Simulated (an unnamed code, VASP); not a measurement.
# The cost of calculations on WAg2O4

The system is a crystal of composition WAg2O4. A relaxation of cell and atoms at the r²SCAN+rVV10 level (7 atoms, 4×4×8 k mesh) took 57 s in the unnamed code, on 4 threads of an Arm Neoverse V1.

Starting cell: 7 atoms, space group Cmmm, edges of 6.688, 6.688 and 2.952 Å, angles of 90°, 90° and 127.8°, 14.90 Å³ per atom. Relaxation of cell and atoms, run with the unnamed code. Settings: plane waves to 500 eV with PAW; a 4×4×8 k mesh; no spin polarisation. r²SCAN+rVV10 took 57 s on 4 threads of an Arm Neoverse V1. Result: relaxed volume 14.92 Å³/atom, gap 0.79 eV.

The cell is the same as at the start above. Single point with forces and stress, run with VASP 6.6.1. Settings: plane waves to 600 eV with PAW (Ag, O, W_sv); a 4×4×6 k mesh; no spin polarisation; PBEsol. Result: gap 0.42 eV, pressure 0.8 GPa, largest force 0.218 eV/Å.

The r²SCAN+rVV10 run was launched with `dft run input.yaml --threads 4 --pin off --max-ram 4608MiB --backend cpu --events-out ev --progress --plain --runs-dir out`.

Times are wall-clock times, each measured once on a shared host, where other jobs can slow it. The unnamed code was a development build of December 2026, and later builds may differ in speed. Gaps are read on the k mesh, which can miss the band edges. Results belong to these settings; their convergence is not shown here.
